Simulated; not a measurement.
# What HF and r²SCAN cost for MgAlH2OI

MgAlH2OI has 6 atoms, and is taken here as neutral and with spin multiplicity 1. A run at the r²SCAN-D4/def2-SVP level (86 basis functions) needed 1.6 s, on 2 threads of an Arm Neoverse V2. Every run below took under ten seconds.

Neighbour distances include: Al–I 2.61 Å, Mg–I 3.42 Å, Mg–Al 2.47 Å, Al–O 1.65 Å. Single points, run with an electronic-structure code. Hardware for each run: 2 threads of an Arm Neoverse V2.

| Method | Basis | Energy (hartree) | Wall time | Notes |
| --- | --- | --- | --- | --- |
| r²SCAN-D4 | def2-SVP (86 functions) | −816.53224 | 1.6 s | no search from other starts; core potential |
| HF | STO-3G (52 functions) | −7361.84567 | 0.28 s |  |

No ratio is drawn from the two times, since the runs differ in settings.

The r²SCAN-D4/def2-SVP run was launched with `dft run input.yaml --threads 2 --pin off --max-ram 4350MiB --events-out events.jsonl --progress --plain --runs-dir runs`.

Each time is the wall time of a single run on a host shared with other jobs, which makes it rough. The program was a development build of December 2026, and later builds may differ in speed. Unless noted, its times include a search for a lower state from other starts. Results belong to these settings; their convergence is not shown here.
